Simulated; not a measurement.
C3H9BOSi at 3 levels of theory: results, times and hardware

C3H9BOSi (SMILES BC[SiH2]CC=O) has 15 atoms, and is taken here as neutral and with spin multiplicity 1. A run at the CCSD(T)/def2-SVP level (133 basis functions) finished in 64 s, on 2 threads of an AMD EPYC (Zen 3). Every run below took under five minutes.

Neighbour distances include: Si–C 1.90 to 1.91 Å, C–O 1.21 Å, C–C 1.50 Å, B–C 1.54 Å. Single points, run with an electronic-structure code. Hardware for each run: 2 threads of an AMD EPYC (Zen 3).

Method   Basis                       Energy (hartree)  Correlation energy (hartree)  Wall time  Notes
MP2      def2-TZVPP (323 functions)  −508.36865        −0.96054                      27 s       10 frozen orbitals
CCSD(T)  def2-SVP (133 functions)    −507.92825        −0.87289                      64 s       10 frozen orbitals

No cost ratio is given, since the runs differ in settings.

Another geometry was used too. Neighbour distances include: Si–C 1.91 to 1.93 Å, C–O 1.20 Å, C–C 1.47 Å, B–C 1.55 Å. Single point, computed with an electronic-structure code. Settings: def2-SVP (133 functions); no search from other starts. r²SCAN-D4 took 5.7 s on 2 threads of an AMD EPYC (Zen 3). Result: energy −508.86441 hartree, HOMO–LUMO gap 3.92 eV.

The CCSD(T)/def2-SVP run was launched with:
    dft run input.yaml --threads 2 --pin off --max-ram 5220MiB --events-out events.jsonl --progress --plain --runs-dir runs

Times are wall-clock times, each measured once on a host shared with other jobs, which makes it rough. The program was a development build of December 2026, and later builds may differ in speed. Unless noted, its times include a search for a lower state from other starts. The results hold for the settings shown, and need not be converged.
